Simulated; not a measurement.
# Timings for CH9NSSi2: r²SCAN, CCSD(T) and more

CH9NSSi2 (SMILES CN([SiH3])[SiH2]S) has 14 atoms, and is taken here as neutral and with spin multiplicity 1. A run at the CCSD(T)/def2-SVP level (127 basis functions) took 15 s, on 2 threads of an Intel Xeon Platinum 8259CL (Cascade Lake).

Neighbour distances include: Si–S 2.16 Å, Si–N 1.74 to 1.75 Å, C–N 1.47 Å, S–H 1.35 Å. Single points, computed with an electronic-structure code. Each run used 2 threads of an Intel Xeon Platinum 8259CL (Cascade Lake).
- MP2 (def2-TZVPP, 314 functions; 17 frozen orbitals): 14 s; energy −1073.91668 hartree, correlation energy −0.81964 hartree
- CCSD(T) (def2-SVP, 127 functions; 17 frozen orbitals): 15 s; energy −1073.38205 hartree, correlation energy −0.74167 hartree

No cost ratio is given, since the runs differ in settings.

Another geometry was used too. Neighbour distances include: Si–S 2.15 Å, Si–N 1.73 to 1.74 Å, C–N 1.45 Å, S–H 1.32 Å. Single point, computed with an electronic-structure code. Settings: def2-SVP (127 functions); no search from other starts. r²SCAN-D4 took 2.4 s on 2 threads of an AMD EPYC 7R43 (Zen 3). Result: energy −1074.98599 hartree.

The CCSD(T)/def2-SVP run was launched with `dft run input.yaml --threads 2 --pin off --max-ram 5220MiB --events-out events.jsonl --progress --plain --runs-dir runs`.

Each time is the wall time of a single run on a host shared with other jobs, which makes it rough. The times of the program are those of a development build of December 2026. Unless noted, its times include a search for a lower state from other starts. Results belong to these settings; their convergence is not shown here.
